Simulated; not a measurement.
# How long does CCSDT(Q) take for GaAlHF?

GaAlHF has 4 atoms, and is taken here with a charge of +1 and with spin multiplicity 4, which need not be its ground state. A run at the CCSDT(Q)/cc-pVDZ level (64 basis functions) took 2.1 min, on 1 thread of an Arm Neoverse V1. Every run below took under five minutes.

Neighbour distances: Ga–Al 2.37 Å, Al–F 1.65 Å, Ga–H 1.57 Å. Single points, computed with an electronic-structure code. Settings: unrestricted. Each one ran with 1 thread of an Arm Neoverse V1.

| Method | Basis | Energy (hartree) | Correlation energy (hartree) | Wall time | Notes |
| --- | --- | --- | --- | --- | --- |
| BLYP | cc-pVDZ (64 functions) | −2267.37334 | – | 16 s |  |
| PBE | cc-pVDZ (64 functions) | −2266.78343 | – | 8.5 s |  |
| r²SCAN | cc-pVDZ (64 functions) | −2267.22695 | – | 8.0 s |  |
| HF | cc-pVDZ (64 functions) | −2264.80720 | – | 4.9 s |  |
| B3LYP | cc-pVDZ (64 functions) | −2267.36695 | – | 3.8 s |  |
| PBE0 | cc-pVDZ (64 functions) | −2266.83866 | – | 4.1 s |  |
| ωB97M-V | cc-pVDZ (64 functions) | −2267.14358 | – | 24 s |  |
| B2PLYP | cc-pVDZ (64 functions) | −2266.69016 | – | 6.5 s | 20 frozen orbitals |
| MP2 | STO-3G (33 functions) | −2238.56657 | −0.07304 | 4.2 s | no frozen orbitals |
| RPA@PBE | cc-pVDZ (64 functions) | −2265.21376 | −0.45863 | 11 s | 20 frozen orbitals |
| CCSD(T) | cc-pVDZ (64 functions) | −2265.09426 | −0.28706 | 37 s | 20 frozen orbitals |
| CCSDT(Q) | cc-pVDZ (64 functions) | −2265.09642 | −0.28921 | 2.1 min | 20 frozen orbitals |

No ratio to PBE/cc-pVDZ is drawn for the higher levels, because of different settings or searches for a lower state. CCSDT(Q)/cc-pVDZ lies 2.16 millihartree below CCSD(T)/cc-pVDZ.

The CCSDT(Q)/cc-pVDZ run was launched with `dft run in.yaml --threads 1 --pin off --events-out ev --progress --plain --max-ram 2393MiB`.

Times are wall-clock times, each measured once on a shared host, where other jobs can slow it. The times of the program are those of a development build of December 2026. Unless noted, its times include a search for a lower state from other starts. Results belong to these settings; their convergence is not shown here.
